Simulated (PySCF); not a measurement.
# Timings for EuH3O3: M06-L and B3LYP

EuH3O3 has 7 atoms, and is taken here with a charge of −1 and with spin multiplicity 1. A run at the B3LYP level (88 basis functions) needed 3.7 s in PySCF, on 2 threads of an Arm Neoverse V1, building on an earlier run. Every run below took under ten seconds.

Neighbour distances: Eu–O 2.27 Å, O–H 0.96 Å. Single points with forces, run with PySCF 2.14.0. Settings: Eu lcecp-0-SVP with ECP53, O def2-SVP, H def2-SVP (88 functions); density fitting; 7 f electrons in the core, outside the multiplicity; started from an earlier run. Each run used 2 threads of an Arm Neoverse V1.
- M06-L: 6.0 s; energy −256.79230 hartree, HOMO–LUMO gap 3.72 eV
- B3LYP: 3.7 s; energy −256.83678 hartree, HOMO–LUMO gap 4.37 eV

No cost ratio is given, because of a start from an earlier run.

The B3LYP run was launched with `OMP_NUM_THREADS=2 python run.py`.

Each time is the wall time of a single run on a host shared with other jobs, which makes it rough. The results hold for the settings shown, and need not be converged.
